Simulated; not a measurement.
What HF and r²SCAN cost for GeH2Se2Cl2

GeH2Se2Cl2 (SMILES [Cl][GeH2][Se][Se]Cl) has 7 atoms, and is taken here as neutral and with spin multiplicity 1. A run at the r²SCAN-D4/def2-SVP level (142 basis functions) needed 4.2 s, on 2 threads of an Arm Neoverse V2. Every run below took under ten seconds.

Neighbour distances include: Se–Se 2.29 Å, Ge–Se 2.39 Å, Se–Cl 2.15 Å, Ge–Cl 2.09 Å. Single points, computed with an electronic-structure code. Hardware for each run: 2 threads of an Arm Neoverse V2.

Method     Basis                     Energy (hartree)  HOMO–LUMO gap (eV)  Wall time  Notes
r²SCAN-D4  def2-SVP (142 functions)  −7800.58950       2.99                4.2 s      no search from other starts
HF         STO-3G (74 functions)     −7709.32712       –                   0.89 s

No ratio is drawn from the two times, since the runs differ in settings.

The r²SCAN-D4/def2-SVP run was launched with:
    dft run input.yaml --threads 2 --pin off --max-ram 6090MiB --events-out events.jsonl --progress --plain --runs-dir runs

Each time is the wall time of a single run on a shared host, where other jobs can slow it. The program was a development build of December 2026, and later builds may differ in speed. Unless noted, its times include a search for a lower state from other starts. The results hold for the settings shown, and need not be converged.
